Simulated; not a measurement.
# What PBE0 and CCSD(T) cost for C2H4BK

C2H4BK has 8 atoms, and is taken here as neutral and with spin multiplicity 1. A run at the CCSD(T)/def2-TZVP level (150 basis functions) needed 8.7 s, on 2 threads of an Intel Xeon 6975P-C (Granite Rapids). Every run below took under ten seconds.

Neighbour distances include: K–C 2.92 Å, K–B 2.72 Å, B–C 1.43 Å, K–H 2.92 Å. Single points, computed with an electronic-structure code. Each run used 2 threads of an Intel Xeon 6975P-C (Granite Rapids).
- PBE0 (def2-TZVPD, 183 functions; also forces): 2.4 s; energy −703.09009 hartree, HOMO–LUMO gap 3.62 eV, dipole 8.84 D
- CCSD(T) (def2-TZVP, 150 functions; 8 frozen orbitals): 8.7 s; energy −702.55629 hartree, correlation energy −0.65987 hartree

No cost ratio is given, since the runs differ in settings.

The CCSD(T)/def2-TZVP run was launched with `dft run input.yaml --threads 2 --pin off --max-ram 4350MiB --events-out events.jsonl --progress --plain --runs-dir runs`.

Times are wall-clock times, each measured once on a shared host, where other jobs can slow it. The times of the program are those of a development build of December 2026. Unless noted, its times include a search for a lower state from other starts. Results belong to these settings; their convergence is not shown here.
